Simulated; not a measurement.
CH9HfN3O at 2 levels of theory: results, times and hardware

CH9HfN3O has 15 atoms, and is taken here as neutral and with spin multiplicity 1. A geometry optimisation at the PBE0-D4/def2-TZVP level (249 basis functions) needed 3.0 min, on 4 threads of an Arm Neoverse V2. Every run below took under five minutes.

Neighbour distances at the start include: Hf–O 1.90 Å, Hf–N 2.02 to 2.03 Å, Hf–C 2.73 Å, C–O 1.39 Å. Geometry optimisation, computed with an electronic-structure code. Settings: def2-TZVP (249 functions); core potential. PBE0-D4 took 3.0 min on 4 threads of an Arm Neoverse V2. Result: energy −330.99168 hartree, dipole 0.40 D.

Another geometry was used too. Neighbour distances include: Hf–O 1.90 Å, Hf–N 2.02 to 2.03 Å, Hf–C 2.72 Å, C–O 1.39 Å. Single point, computed with an electronic-structure code. Settings: def2-SVP (147 functions); no search from other starts; core potential. r²SCAN-D4 took 5.4 s on 2 threads of an Arm Neoverse V1. Result: energy −330.80727 hartree, HOMO–LUMO gap 5.38 eV.

The PBE0-D4/def2-TZVP run was launched with:
    dft run in.yaml --threads 4 --pin off --events-out ev --progress --plain --max-ram 11315MiB

Times are wall-clock times, each measured once on a shared host, where other jobs can slow it. The times of the program are those of a development build of December 2026. Unless noted, its times include a search for a lower state from other starts. Results belong to these settings; their convergence is not shown here.
